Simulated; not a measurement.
# CH5GeNS: results and run times by method

CH5GeNS (SMILES [SH][GeH]1[CH2][NH]1) has 9 atoms, and is taken here as neutral and with spin multiplicity 1. A run at the CCSD(T)/def2-TZVPP level (222 basis functions) needed 84 s, on 4 threads of an Arm Neoverse V2. Every run below took under five minutes.

Neighbour distances include: Ge–S 2.20 Å, Ge–N 1.86 Å, Ge–C 1.91 Å, C–N 1.49 Å. Single points, run with an electronic-structure code. Each one ran with 4 threads of an Arm Neoverse V2.

| Method | Basis | Energy (hartree) | Correlation energy (hartree) | HOMO–LUMO gap (eV) | Dipole (D) | Wall time | Notes |
| --- | --- | --- | --- | --- | --- | --- | --- |
| PBE-D4 | def2-TZVPP (222 functions) | −2570.48865 | – | 3.93 | 1.57 | 1.9 s | also forces |
| r²SCAN-D4 | def2-TZVPP (222 functions) | −2570.99802 | – | 4.39 | 1.63 | 3.9 s | also forces |
| PBE0-D4 | def2-TZVPP (222 functions) | −2570.58012 | – | 6.00 | – | 2.5 s |  |
| ωB97M-V | def2-TZVPP (222 functions) | −2570.90252 | – | 10.04 | 1.64 | 8.5 s | also forces |
| ωB97X-V | def2-TZVPP (222 functions) | −2570.80509 | – | 10.36 | – | 6.5 s |  |
| B2PLYP | def2-TZVPP (222 functions) | −2570.50840 | – | – | – | 3.9 s | 16 frozen orbitals |
| MP2 | def2-QZVPP (423 functions) | −2569.31807 | −1.12042 | – | – | 15 s | 16 frozen orbitals |
| CCSD(T) | def2-TZVPP (222 functions) | −2569.02359 | −0.88365 | – | – | 84 s | 16 frozen orbitals |

On like hardware and at like settings, r²SCAN-D4/def2-TZVPP took about 2.1 times as long as PBE-D4/def2-TZVPP, and ωB97M-V/def2-TZVPP about 4.5 times. No ratio to PBE-D4/def2-TZVPP is drawn for the other higher levels, since the runs differ in settings.

The CCSD(T)/def2-TZVPP run was launched with `dft run in.yaml --threads 4 --pin off --events-out ev --progress --plain --max-ram 10444MiB`.

Times are wall-clock times, each measured once on a shared host, where other jobs can slow it. The times of the program are those of a development build of December 2026. Unless noted, its times include a search for a lower state from other starts. Results belong to these settings; their convergence is not shown here.
